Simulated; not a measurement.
# Timings for C3H7Zn: PBE0, CCSD(T) and more

C3H7Zn (SMILES C[CH+][CH2][ZnH]) has 11 atoms, and is taken here with a charge of +1 and with spin multiplicity 1. A run at the CCSD(T)/def2-SVP level (108 basis functions) took 13 s, on 2 threads of an Intel Xeon at 2.7 GHz.

Neighbour distances: Zn–C 2.13 Å, C–C 1.38 to 1.48 Å, Zn–H 1.53 Å, C–H 1.11 to 1.12 Å. Single points, computed with an electronic-structure code. Each run used 2 threads of an Intel Xeon at 2.7 GHz.
- PBE0 (def2-TZVPD, 225 functions; also forces): 7.5 s; energy −1897.27791 hartree, HOMO–LUMO gap 6.22 eV
- MP2 (def2-TZVPP, 255 functions; 8 frozen orbitals): 6.9 s; energy −1896.59115 hartree, correlation energy −1.33213 hartree
- CCSD(T) (def2-SVP, 108 functions; 8 frozen orbitals): 13 s; energy −1895.71194 hartree, correlation energy −0.82662 hartree

No ratio to PBE0/def2-TZVPD is drawn for MP2/def2-TZVPP or CCSD(T)/def2-SVP, since the runs differ in settings.

The CCSD(T)/def2-SVP run was launched with `dft run input.yaml --threads 2 --pin off --max-ram 4350MiB --events-out events.jsonl --progress --plain --runs-dir runs`.

Times are wall-clock times, each measured once on a host shared with other jobs, which makes it rough. The program was a development build of December 2026, and later builds may differ in speed. Unless noted, its times include a search for a lower state from other starts. Results belong to these settings; their convergence is not shown here.
